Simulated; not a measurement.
# The cost of calculations on C3H8ClGaO

C3H8ClGaO (SMILES CC(C)[O][GaH][Cl]) has 14 atoms, and is taken here as neutral and with spin multiplicity 1. A run at the CCSD(T)/def2-TZVPP level (326 basis functions) needed 14 s, on one NVIDIA H100 GPU and 2 threads of an AMD EPYC 7R13 (Zen 3). Every run below took under a minute.

Neighbour distances include: Ga–Cl 2.13 Å, Ga–O 1.77 Å, C–O 1.42 Å, C–C 1.52 Å. Single points, computed with an electronic-structure code. Each run used one NVIDIA H100 GPU and 2 threads of an AMD EPYC 7R13 (Zen 3).

| Method | Basis | Energy (hartree) | Correlation energy (hartree) | HOMO–LUMO gap (eV) | Dipole (D) | Wall time | Notes |
| --- | --- | --- | --- | --- | --- | --- | --- |
| PBE-D4 | def2-TZVPP (326 functions) | −2578.86203 | – | 4.82 | 2.94 | 11 s | also forces |
| r²SCAN-D4 | def2-TZVPP (326 functions) | −2579.43541 | – | 5.36 | 3.06 | 15 s | also forces |
| B3LYP-D4 | def2-TZVPP (326 functions) | −2579.67366 | – | 6.56 | 3.05 | 7.0 s | also forces |
| PBE0-D4 | def2-TZVPP (326 functions) | −2578.95976 | – | 7.06 | – | 9.5 s |  |
| ωB97X-V | def2-TZVPP (326 functions) | −2579.28199 | – | 11.42 | – | 12 s |  |
| B2PLYP | def2-TZVPP (326 functions) | −2578.92589 | – | – | – | 10 s | 18 frozen orbitals |
| MP2 | def2-QZVPP (627 functions) | −2577.60467 | −1.49541 | – | – | 13 s | 18 frozen orbitals |
| CCSD(T) | def2-TZVPP (326 functions) | −2577.32035 | −1.27348 | – | – | 14 s | 18 frozen orbitals |

No ratio to PBE-D4/def2-TZVPP is drawn for the higher levels, because of different settings or a GPU on a shared host. A busy host probably lengthened the runs of ωB97X-V/def2-TZVPP, B2PLYP/def2-TZVPP and CCSD(T)/def2-TZVPP.

The CCSD(T)/def2-TZVPP run was launched with `dft run in.yaml --threads 2 --pin off --events-out ev --progress --plain --max-ram 32768MiB --backend cuda --devices 0, --max-vram 18GiB`.

Times are wall-clock times, each measured once on a host shared with other jobs, which makes it rough. Other jobs may have used the GPU too. The times of the program are those of a development build of December 2026. Unless noted, its times include a search for a lower state from other starts. Results belong to these settings; their convergence is not shown here.
